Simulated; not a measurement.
# Mo2Fe: results and run times by method

The system is a crystal of composition Mo2Fe. A relaxation of cell and atoms at the r²SCAN level (3 atoms, 18×18×18 k mesh) needed 5.3 min, on 4 threads of an Intel Xeon 6975P-C (Granite Rapids).

Starting cell: 3 atoms, space group Fmmm, edges of 6.789, 6.633 and 2.664 Å, angles of 81.9°, 75.3° and 22.9°, 14.55 Å³ per atom. Relaxations of cell and atoms, run with an electronic-structure code. Further output: populations. Settings: an 18×18×18 k mesh; spin-polarised.
- PBE (plane waves to 420 eV with PAW): 18 min on 1 thread of an Arm Neoverse V1; relaxed volume 14.41 Å³/atom, no gap, net moment 2.02 μB
- r²SCAN (plane waves to 500 eV with PAW): 5.3 min on 4 threads of an Intel Xeon 6975P-C (Granite Rapids); relaxed volume 14.41 Å³/atom, no gap, net moment 2.31 μB

No ratio is drawn from the two times, since the runs differ in hardware and settings.

The r²SCAN run was launched with `dft run input.yaml --threads 4 --pin off --max-ram 10240MiB --backend cpu --events-out ev --progress --plain --runs-dir out`.

Each time is the wall time of a single run on a host shared with other jobs, which makes it rough. The program was a development build of December 2026, and later builds may differ in speed. With spin, its times can include a search for a lower state. Some runs may not have reached the lowest state. The results hold for the settings shown, and need not be converged.
